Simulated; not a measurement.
# How long does PBE0 take for C18H8N6S6?

C18H8N6S6 (SMILES c1csc(-c2cnc(-c3cnc(-c4cnc(-c5cnc(-c6cncs6)s5)s4)s3)s2)n1) has 38 atoms, and is taken here as neutral and with spin multiplicity 3, which need not be its ground state. A run at the PBE0-D4/def2-TZVP level (1014 basis functions) needed 25 s, on one NVIDIA H100 GPU and 2 threads of an AMD EPYC 7R13 (Zen 3). Every run below took under a minute.

Neighbour distances: C–S 1.72 to 1.76 Å, C–N 1.30 to 1.36 Å, C–C 1.38 to 1.44 Å, C–H 1.09 Å. Single points, computed with an electronic-structure code. Settings: def2-TZVP (1014 functions); unrestricted; no search from other starts; density fitting. Each run used one NVIDIA H100 GPU and 2 threads of an AMD EPYC 7R13 (Zen 3).

| Method | Energy (hartree) | Wall time | Notes |
| --- | --- | --- | --- |
| PBE-D4 | −3406.67410 | 12 s | started from an earlier run |
| PBE0-D4 | −3406.84161 | 25 s |  |

No cost ratio is given, since the runs differ in settings.

The PBE0-D4 run was launched with `dft run in.yaml --threads 2 --pin off --events-out ev --progress --plain --max-ram 32768MiB --backend cuda --devices 0, --max-vram 18GiB`.

Each time is the wall time of a single run on a shared host, where other jobs can slow it. Other jobs may have used the GPU too. The program was a development build of December 2026, and later builds may differ in speed. The results hold for the settings shown, and need not be converged.
